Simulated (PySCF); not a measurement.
Timings for C5H2F4: KT2 and PBE0

C5H2F4 (SMILES FC(F)=C(F)C1=C(F)C1) has 11 atoms, and is taken here as neutral and with spin multiplicity 1. An NMR calculation at the PBE0/pcSseg-1 level (163 basis functions) took 44 s in PySCF, on 1 thread of an AMD EPYC. Every run below took under a minute.

Neighbour distances: C–F 1.31 to 1.35 Å, C–C 1.31 to 1.53 Å, C–H 1.08 Å. NMR calculations with field gradients, run with PySCF 2.14.0 (with in-house routines). Settings: density fitting. Each run used 1 thread of an AMD EPYC.

Method  Basis                     Mean C shielding (ppm)  Mean H shielding (ppm)  HOMO–LUMO gap (eV)  Wall time  Notes
KT2     6-31G (85 functions)      99.5                    30.37                   3.67                43 s       also a triplet excitation
PBE0    pcSseg-1 (163 functions)  74.9                    29.36                   5.63                44 s

No ratio is drawn from the two times, since the runs differ in settings.

Each time is the wall time of a single run on a shared host, where other jobs can slow it. Results belong to these settings; their convergence is not shown here.
